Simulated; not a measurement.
# The cost of calculations on C7H19GaN2O

C7H19GaN2O (SMILES CC(C)[O][Ga]([N](C)C)[N](C)C) has 30 atoms, and is taken here as neutral and with spin multiplicity 1. A run at the CCSD(T)/def2-TZVPP level (624 basis functions) took 97 s, on one NVIDIA H100 GPU and 11 threads of an AMD EPYC 7R13 (Zen 3).

Neighbour distances include: Ga–O 1.79 Å, Ga–N 1.82 Å, C–O 1.41 Å, C–N 1.44 Å. Single points, computed with an electronic-structure code. Each run used one NVIDIA H100 GPU and 11 threads of an AMD EPYC 7R13 (Zen 3).

| Method | Basis | Energy (hartree) | Correlation energy (hartree) | HOMO–LUMO gap (eV) | Dipole (D) | Wall time | Notes |
| --- | --- | --- | --- | --- | --- | --- | --- |
| BLYP-D4 | def2-TZVPP (624 functions) | −2387.88444 | – | 3.92 | – | 2.0 s |  |
| revPBE-D4 | def2-TZVPP (624 functions) | −2387.76328 | – | 4.04 | – | 2.0 s |  |
| B97M-V | def2-TZVPP (624 functions) | −2387.57707 | – | 4.34 | – | 3.0 s |  |
| r²SCAN-D4 | def2-TZVPP (624 functions) | −2387.70464 | – | 4.45 | 1.19 | 2.7 s | also forces |
| HSE06-D4 | def2-TZVPP (624 functions) | −2387.16881 | – | 5.36 | – | 2.9 s |  |
| PBE0-D4 | def2-TZVPP (624 functions) | −2387.19758 | – | 6.12 | – | 2.2 s |  |
| r²SCANh-D4 | def2-TZVPP (624 functions) | −2387.67431 | – | 5.26 | – | 2.5 s |  |
| B2PLYP | def2-TZVPP (624 functions) | −2387.21186 | – | – | – | 3.3 s | 19 frozen orbitals |
| MP2 | def2-QZVPP (1229 functions) | −2385.91251 | −2.49703 | – | – | 9.5 s | 19 frozen orbitals |
| RPA@PBE | def2-TZVPP (624 functions) | −2386.66800 | −3.45365 | – | – | 5.0 s | 19 frozen orbitals |
| CCSD(T) | def2-TZVPP (624 functions) | −2385.64986 | −2.29676 | – | – | 97 s | 19 frozen orbitals |

No ratio to BLYP-D4/def2-TZVPP is drawn for the higher levels, because of different settings or a GPU on a shared host.

The CCSD(T)/def2-TZVPP run was launched with `dft run in.yaml --threads 11 --pin off --events-out ev --progress --plain --max-ram 120832MiB --backend cuda --devices 0, --max-vram 75GiB`.

Each time is the wall time of a single run on a host shared with other jobs, which makes it rough. The program was a development build of December 2026, and later builds may differ in speed. Unless noted, its times include a search for a lower state from other starts. Results belong to these settings; their convergence is not shown here.
